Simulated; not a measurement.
# Si2Bi2Se: results and run times by method

The system is a crystal of composition Si2Bi2Se. A run at the r²SCAN level (5 atoms, 10×10×10 k mesh) finished in 64 s, on 1 thread of an AMD EPYC 9R45 (Zen 5). Every run below took under five minutes.

Cell: 5 atoms, space group Imm2, edges of 7.119 Å, angles of 145.4°, 63.2° and 128.9°, 31.54 Å³ per atom. Single points with forces and stress, run with an electronic-structure code. Settings: a 10×10×10 k mesh; no spin polarisation. Each run used 1 thread of an AMD EPYC 9R45 (Zen 5).

| Method | Basis | Gap (eV) | Pressure (GPa) | Largest force (eV/Å) | Wall time | Notes |
| --- | --- | --- | --- | --- | --- | --- |
| PBE | PAW, 420 eV | 0.24 | 0.0 | 0.007 | 2.9 min | also bands on a path, DOS, Bader charges, populations and fields on a grid |
| r²SCAN | PAW, 500 eV | 0.42 | −1.3 | 0.206 | 64 s |  |

No cost ratio is given, since the runs differ in settings.

The r²SCAN run was launched with `dft run input.yaml --threads 1 --pin off --max-ram 2560MiB --backend cpu --events-out ev --progress --plain --runs-dir out`.

Each time is the wall time of a single run on a shared host, where other jobs can slow it. The times of the program are those of a development build of December 2026. Gaps are read on the k mesh, which can miss the band edges. Results belong to these settings; their convergence is not shown here.
